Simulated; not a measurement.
# How long does CCSD(T) take for C3H7F2NSi?

C3H7F2NSi (SMILES CC(F)(F)C=N[SiH3]) has 14 atoms, and is taken here as neutral and with spin multiplicity 1. A run at the CCSD(T)/def2-SVP level (137 basis functions) needed 28 s, on 4 threads of an Arm Neoverse V1. Every run below took under a minute.

Neighbour distances include: Si–N 1.76 Å, C–F 1.37 Å, C–N 1.26 Å, C–C 1.51 to 1.53 Å. Single points, run with an electronic-structure code. Each one ran with 4 threads of an Arm Neoverse V1.
- MP2 (def2-TZVPP, 326 functions; 11 frozen orbitals): 8.7 s; energy −661.41526 hartree, correlation energy −1.31245 hartree
- CCSD(T) (def2-SVP, 137 functions; 11 frozen orbitals): 28 s; energy −660.67560 hartree, correlation energy −1.12212 hartree

No ratio is drawn from the two times, since the runs differ in settings.

Another geometry was used too. Neighbour distances include: Si–N 1.73 Å, C–F 1.37 Å, C–N 1.24 Å, C–C 1.51 to 1.53 Å. Single point, computed with an electronic-structure code. Settings: def2-SVP (137 functions); no search from other starts. r²SCAN-D4 took 1.8 s on 4 threads of an Arm Neoverse V1. Result: energy −661.86043 hartree.

The CCSD(T)/def2-SVP run was launched with `dft run input.yaml --threads 4 --pin off --max-ram 7830MiB --events-out events.jsonl --progress --plain --runs-dir runs`.

Times are wall-clock times, each measured once on a shared host, where other jobs can slow it. The times of the program are those of a development build of December 2026. Unless noted, its times include a search for a lower state from other starts. The results hold for the settings shown, and need not be converged.
